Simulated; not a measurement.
# The cost of calculations on CH4CuGe

CH4CuGe has 7 atoms, and is taken here with a charge of −1 and with spin multiplicity 1. A run at the r²SCAN-D4/def2-SVPD level (124 basis functions) finished in 3.6 s, on 2 threads of an Arm Neoverse V1. Every run below took under ten seconds.

Neighbour distances include: Ge–C 1.79 Å, Cu–C 1.97 Å, Ge–H 1.63 Å, Cu–H 1.54 Å. Single points, computed with an electronic-structure code. Hardware for each run: 2 threads of an Arm Neoverse V1.
- r²SCAN-D4 (def2-SVPD, 124 functions; no search from other starts): 3.6 s; energy −3757.39028 hartree
- HF (STO-3G, 45 functions): 2.0 s; energy −3711.53501 hartree

No ratio is drawn from the two times, since the runs differ in settings.

The r²SCAN-D4/def2-SVPD run was launched with `dft run input.yaml --threads 2 --pin off --max-ram 4350MiB --events-out events.jsonl --progress --plain --runs-dir runs`.

Times are wall-clock times, each measured once on a shared host, where other jobs can slow it. The times of the program are those of a development build of December 2026. Unless noted, its times include a search for a lower state from other starts. Results belong to these settings; their convergence is not shown here.
